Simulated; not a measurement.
# What HF and r²SCAN cost for AlBSi2H5F

AlBSi2H5F has 10 atoms, and is taken here as neutral and with spin multiplicity 1. A run at the r²SCAN-D4/def2-SVP level (107 basis functions) needed 1.1 s, on 2 threads of an Intel Xeon 6975P-C (Granite Rapids). Every run below took under ten seconds.

Neighbour distances include: Si–Si 2.38 Å, Al–Si 2.50 to 2.80 Å, Al–F 1.67 Å, B–Si 1.97 Å. Single points, run with an electronic-structure code. Hardware for each run: 2 threads of an Intel Xeon 6975P-C (Granite Rapids).

| Method | Basis | Energy (hartree) | HOMO–LUMO gap (eV) | Wall time | Notes |
| --- | --- | --- | --- | --- | --- |
| r²SCAN-D4 | def2-SVP (107 functions) | −948.61376 | 2.01 | 1.1 s | no search from other starts |
| HF | STO-3G (42 functions) | −935.48204 | – | 0.14 s |  |

No cost ratio is given, since the runs differ in settings.

The r²SCAN-D4/def2-SVP run was launched with `dft run input.yaml --threads 2 --pin off --max-ram 4350MiB --events-out events.jsonl --progress --plain --runs-dir runs`.

Times are wall-clock times, each measured once on a shared host, where other jobs can slow it. The program was a development build of December 2026, and later builds may differ in speed. Unless noted, its times include a search for a lower state from other starts. Results belong to these settings; their convergence is not shown here.
